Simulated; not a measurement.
# How long does r²SCAN take for Hf2RePd?

The system is a crystal of composition Hf2RePd. A relaxation of cell and atoms at the r²SCAN level (4 atoms, 12×12×12 k mesh) needed 2.5 min, on 1 thread of an Intel Xeon Platinum 8488C (Sapphire Rapids). Every run below took under five minutes.

Starting cell: 4 atoms, space group Fm-3m, edges of 4.667 Å, angles of 60°, 17.97 Å³ per atom. Relaxations of cell and atoms, run with an electronic-structure code. Settings: a 12×12×12 k mesh; no spin polarisation. Each one ran with 1 thread of an Intel Xeon Platinum 8488C (Sapphire Rapids).

| Method | Basis | Relaxed volume (Å³/atom) | Gap (eV) | Wall time |
| --- | --- | --- | --- | --- |
| PBE | PAW, 420 eV | 17.95 | none | 43 s |
| r²SCAN | PAW, 500 eV | 17.65 | none | 2.5 min |

No ratio is drawn from the two times, since the runs differ in settings.

The r²SCAN run was launched with `dft run input.yaml --threads 1 --pin off --max-ram 2560MiB --backend cpu --events-out ev --progress --plain --runs-dir out`.

Times are wall-clock times, each measured once on a host shared with other jobs, which makes it rough. The times of the program are those of a development build of December 2026. Results belong to these settings; their convergence is not shown here.
